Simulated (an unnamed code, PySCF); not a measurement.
# What CCSD(T) cost for GaBN2H5F

GaBN2H5F (SMILES B[NH][Ga]([NH2])[F]) has 10 atoms, and is taken here as neutral and with spin multiplicity 1. A run at the CCSD(T)/def2-TZVPP level (242 basis functions) finished in 3.5 min in the unnamed code, on 4 threads of an Arm Neoverse V2.

Neighbour distances include: Ga–F 1.75 Å, Ga–N 1.79 to 1.84 Å, B–N 1.40 Å, N–H 1.00 to 1.01 Å. Single points, computed with the unnamed code. Settings: def2-TZVPP (242 functions). Each run used 4 threads of an Arm Neoverse V2.

| Method | Energy (hartree) | Correlation energy (hartree) | HOMO–LUMO gap (eV) | Dipole (D) | Wall time | Notes |
| --- | --- | --- | --- | --- | --- | --- |
| BLYP-D4 | −2162.30746 | – | 4.83 | – | 2.3 s |  |
| revPBE-D4 | −2162.07664 | – | 5.00 | – | 2.1 s |  |
| B97M-V | −2161.86342 | – | 5.39 | – | 9.5 s |  |
| r²SCAN-D4 | −2162.15241 | – | 5.65 | 1.30 | 5.5 s | also forces |
| HSE06-D4 | −2161.75860 | – | 6.53 | – | 3.3 s |  |
| PBE0-D4 | −2161.77102 | – | 7.31 | – | 3.2 s |  |
| ωB97X-V | −2162.03080 | – | 11.79 | – | 8.0 s |  |
| PBE-QIDH | −2161.40410 | – | – | – | 6.0 s | 13 frozen orbitals |
| MP2 | −2160.64399 | −1.23142 | – | – | 13 s | no frozen orbitals; also forces |
| RPA@PBE | −2160.90476 | −1.56718 | – | – | 7.5 s | 13 frozen orbitals |
| CCSD(T) | −2160.46978 | −1.05720 | – | – | 3.5 min | 13 frozen orbitals |

At the same numerical settings on the same kind of machine, PBE-QIDH took about 2.7 times as long as BLYP-D4, RPA@PBE about 3.3 times and CCSD(T) about 94 times. No ratio to BLYP-D4 is drawn for r²SCAN-D4 or MP2, since the runs differ in settings.

Another geometry was used too. Neighbour distances include: Ga–F 1.76 Å, Ga–N 1.84 to 1.87 Å, B–N 1.39 Å, N–H 1.01 to 1.02 Å. Single points, run with PySCF 2.14.0. Hardware for each run: 1 thread of an Intel Xeon at 2.5 GHz (Skylake/Cascade Lake).

| Method | Basis | Energy (hartree) | Correlation energy (hartree) | HOMO–LUMO gap (eV) | Dipole (D) | Notes |
| --- | --- | --- | --- | --- | --- | --- |
| PBE | 6-31G** (113 functions) | −2161.31422 | – | 4.74 | 1.67 | also forces |
| HF | def2-SVP (113 functions) | −2158.86861 | – | 13.92 | 1.91 | also forces |
| B3LYP | def2-SVP (113 functions) | −2161.79446 | – | 6.65 | 1.74 | also forces |
| CCSD(T) | 6-31G (73 functions) | −2159.54094 | −0.62685 | – | – | 13 frozen orbitals |

The CCSD(T)/def2-TZVPP run was launched with `dft run in.yaml --threads 4 --pin off --events-out ev --progress --plain --max-ram 10444MiB`.

Each time is the wall time of a single run on a host shared with other jobs, which makes it rough. The times of the unnamed code are those of a development build of December 2026. Unless noted, its times include a search for a lower state from other starts. The results hold for the settings shown, and need not be converged.
